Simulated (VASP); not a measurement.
# K2B2Bi2O: results and run times by method

The system is a periodic cell of composition K2B2Bi2O. A run at the r²SCAN level (7 atoms, 7×7×5 k mesh) finished in 23 min in VASP, with 1 MPI rank on an Intel Xeon.

Cell: 7 atoms, space group P1, edges of 5.519, 5.519 and 7.441 Å, angles of 90°, 90° and 60°, 28.04 Å³ per atom. Single point with forces and stress, run with VASP 6.6.1. Settings: plane waves to 520 eV with PAW (B, Bi_d, K_sv, O); a 3×3×2 k mesh; no spin polarisation. PBE took 73 s with 1 MPI rank on an AMD EPYC (Zen 5). Result: no gap, pressure 1.4 GPa, largest force 6.872 eV/Å.

The forces show that the atoms are well away from equilibrium.

Another cell: 7 atoms, space group P6/mmm, edges of 5.510, 5.510 and 7.429 Å, angles of 90°, 90° and 60°, 27.91 Å³ per atom. Single point with forces and stress, computed with VASP 6.6.1. Settings: plane waves to 660 eV with PAW (B, Bi_d, K_sv, O); a 7×7×5 k mesh; no spin polarisation. r²SCAN took 23 min with 1 MPI rank on an Intel Xeon. Result: no gap, pressure −4.8 GPa, largest force 2.708 eV/Å.

The forces show that the atoms are well away from equilibrium. The time of r²SCAN includes a first step with PBE, which took 6.5 min.

Each step of the r²SCAN run was launched with `mpirun -np 1 vasp_std > vasp.out`.

Times are wall-clock times, each measured once on a host shared with other jobs, which makes it rough. Results belong to these settings; their convergence is not shown here.
